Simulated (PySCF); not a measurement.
# How long does B3LYP take for C4H10N?

C4H10N (SMILES CCCC[NH]) has 15 atoms, and is taken here as neutral and with spin multiplicity 2. A run at the B3LYP-D3(BJ)/def2-TZVP level (215 basis functions) finished in 19 s in PySCF, on 1 thread of an Arm Neoverse V1. Every run below took under a minute.

Neighbour distances: C–N 1.43 Å, C–C 1.52 to 1.53 Å, N–H 1.03 Å, C–H 1.10 to 1.11 Å. Single points, computed with PySCF 2.14.0 (with in-house routines). Settings: def2-TZVP (215 functions); unrestricted; density fitting. Each one ran with 1 thread of an Arm Neoverse V1.
- B3LYP-D3(BJ): 19 s; energy −213.23777 hartree, dipole 1.99 D
- PBE0-D3(BJ): 21 s; energy −212.95809 hartree, dipole 1.97 D

No cost ratio is given, because of possibly different loads on the hosts.

Times are wall-clock times, each measured once on a shared host, where other jobs can slow it. The results hold for the settings shown, and need not be converged.
